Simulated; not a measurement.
# Timings for CHCl3W: PBE, PBE0 and more

CHCl3W has 6 atoms, and is taken here with a charge of −1 and with spin multiplicity 2. A run at the PBE0-D4/def2-TZVPD level (227 basis functions) finished in 26 s, on 4 threads of an Arm Neoverse V2, building on an earlier run.

Neighbour distances: W–Cl 2.28 Å, W–C 1.75 Å, C–H 1.10 Å. Single points, computed with an electronic-structure code. Settings: def2-TZVPD (227 functions); unrestricted; no search from other starts; core potential; started from an earlier run. Hardware for each run: 4 threads of an Arm Neoverse V2.
- PBE-D4: 15 s; energy −1486.08933 hartree
- r²SCAN-D4: 64 s; energy −1486.57722 hartree
- PBE0-D4: 26 s; energy −1486.14141 hartree

No ratio to PBE-D4 is drawn for r²SCAN-D4 or PBE0-D4, because of a start from an earlier run. The highest filled level lies above zero in at least one run, where the extra charge is then held only by the finite basis.

The PBE0-D4 run was launched with `dft run in.yaml --threads 4 --pin off --events-out ev --progress --plain --max-ram 3916MiB`.

Each time is the wall time of a single run on a host shared with other jobs, which makes it rough. The program was a development build of December 2026, and later builds may differ in speed. The results hold for the settings shown, and need not be converged.
